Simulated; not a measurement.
# CH6MgSi at 3 levels of theory: results, times and hardware

CH6MgSi has 9 atoms, and is taken here as neutral and with spin multiplicity 3, which need not be its ground state. A run at the PBE0-D4/def2-TZVP level (136 basis functions) finished in 11 s, on 4 threads of an Arm Neoverse V1. Every run below took under a minute.

Neighbour distances: Mg–Si 2.58 Å, Mg–C 2.08 Å, Si–H 1.50 Å, C–H 1.10 Å. Single points, computed with an electronic-structure code. Settings: def2-TZVP (136 functions); unrestricted; no search from other starts. Hardware for each run: 4 threads of an Arm Neoverse V1.
- PBE-D4 (started from an earlier run): 6.5 s; energy −530.81244 hartree
- r²SCAN-D4 (started from an earlier run): 11 s; energy −531.06558 hartree
- PBE0-D4: 11 s; energy −530.86366 hartree

No ratio to PBE-D4 is drawn for r²SCAN-D4 or PBE0-D4, because of different settings or a start from an earlier run.

The PBE0-D4 run was launched with `dft run in.yaml --threads 4 --pin off --events-out ev --progress --plain --max-ram 3916MiB`.

Times are wall-clock times, each measured once on a shared host, where other jobs can slow it. The program was a development build of December 2026, and later builds may differ in speed. Results belong to these settings; their convergence is not shown here.
